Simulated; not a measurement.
What HF and r²SCAN cost for BSi2HS

BSi2HS has 5 atoms, and is taken here as neutral and with spin multiplicity 1. A run at the r²SCAN-D4/def2-SVP level (73 basis functions) finished in 1.0 s, on 1 thread of an Intel Xeon 6975P-C (Granite Rapids).

Neighbour distances: Si–S 2.01 Å, B–Si 1.85 to 1.90 Å, B–H 1.19 Å. Single points, run with an electronic-structure code. Hardware for each run: 1 thread of an Intel Xeon 6975P-C (Granite Rapids).

Method     Basis                    Energy (hartree)  Wall time  Notes
r²SCAN-D4  def2-SVP (73 functions)  −1002.12493       1.0 s      no search from other starts
HF         STO-3G (33 functions)    −989.13861        0.18 s

No cost ratio is given, since the runs differ in settings.

The r²SCAN-D4/def2-SVP run was launched with:
    dft run input.yaml --threads 1 --pin off --max-ram 2610MiB --events-out events.jsonl --progress --plain --runs-dir runs

Each time is the wall time of a single run on a host shared with other jobs, which makes it rough. The times of the program are those of a development build of December 2026. Unless noted, its times include a search for a lower state from other starts. The results hold for the settings shown, and need not be converged.
